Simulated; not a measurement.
# Timings for BSiHCl2: PBE, CCSD(T) and more

BSiHCl2 has 5 atoms, and is taken here as neutral and with spin multiplicity 1. A run at the CCSD(T)/def2-TZVPP level (171 basis functions) needed 20 s, on 2 threads of an Intel Xeon Platinum 8488C (Sapphire Rapids).

Neighbour distances: Si–Cl 2.09 to 2.30 Å, B–Cl 1.89 Å, Si–H 1.75 Å, B–H 1.36 Å. Single points, run with an electronic-structure code. Settings: def2-TZVPP (171 functions). Hardware for each run: 2 threads of an Intel Xeon Platinum 8488C (Sapphire Rapids).

| Method | Energy (hartree) | Correlation energy (hartree) | HOMO–LUMO gap (eV) | Wall time | Notes |
| --- | --- | --- | --- | --- | --- |
| PBE-D4 | −1234.77675 | – | – | 1.4 s |  |
| r²SCAN-D4 | −1235.22395 | – | – | 2.5 s |  |
| B3LYP-D4 | −1235.38828 | – | – | 1.9 s |  |
| PBE0-D4 | −1234.87160 | – | 4.19 | 2.0 s |  |
| ωB97M-V | −1235.25520 | – | – | 5.5 s |  |
| CCSD(T) | −1233.83287 | −0.67085 | – | 20 s | 16 frozen orbitals |

At the same numerical settings on the same kind of machine, r²SCAN-D4 took about 1.8 times as long as PBE-D4, ωB97M-V about 3.9 times and CCSD(T) about 14 times.

The CCSD(T) run was launched with `dft run in.yaml --threads 2 --pin off --events-out ev --progress --plain --max-ram 4352MiB`.

Each time is the wall time of a single run on a host shared with other jobs, which makes it rough. The program was a development build of December 2026, and later builds may differ in speed. Unless noted, its times include a search for a lower state from other starts. Results belong to these settings; their convergence is not shown here.
